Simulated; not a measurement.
What PBE and HSE06 cost for CsH

The system is a periodic cell of composition CsH. A run at the HSE06 level (2 atoms, 6×6×6 k mesh) finished in 6.4 min, on 1 thread of an Intel Xeon Platinum 8375C (Ice Lake). Every run below took under ten minutes.

Cell: 2 atoms, edges of 4.555 Å, angles of 59.9°, 33.35 Å³ per atom. Single points, run with an electronic-structure code. Settings: a 6×6×6 k mesh; no spin polarisation. Hardware for each run: 1 thread of an Intel Xeon Platinum 8375C (Ice Lake).

Method  Basis        Gap (eV)  Pressure (GPa)  Wall time  Notes
PBE     PAW, 420 eV  2.36      0.0             12 s       also forces, stress, bands on a path, DOS, Bader charges, populations and fields on a grid
r²SCAN  PAW, 500 eV  2.71      –               3.6 s      started from an earlier run; also analysis of states
HSE06   PAW, 420 eV  3.28      −0.1            6.4 min    also forces, stress, bands on a path, DOS, populations and fields on a grid

No ratio to PBE is drawn for r²SCAN or HSE06, since the runs differ in settings. From PBE to HSE06 the gap goes from 2.36 to 3.28 eV.

The HSE06 run was launched with:
    dft run input.yaml --threads 1 --pin off --max-ram 2560MiB --backend cpu --events-out ev --progress --plain --runs-dir out

Each time is the wall time of a single run on a shared host, where other jobs can slow it. The program was a development build of December 2026, and later builds may differ in speed. Gaps are read on the k mesh, which can miss the band edges. Results belong to these settings; their convergence is not shown here.
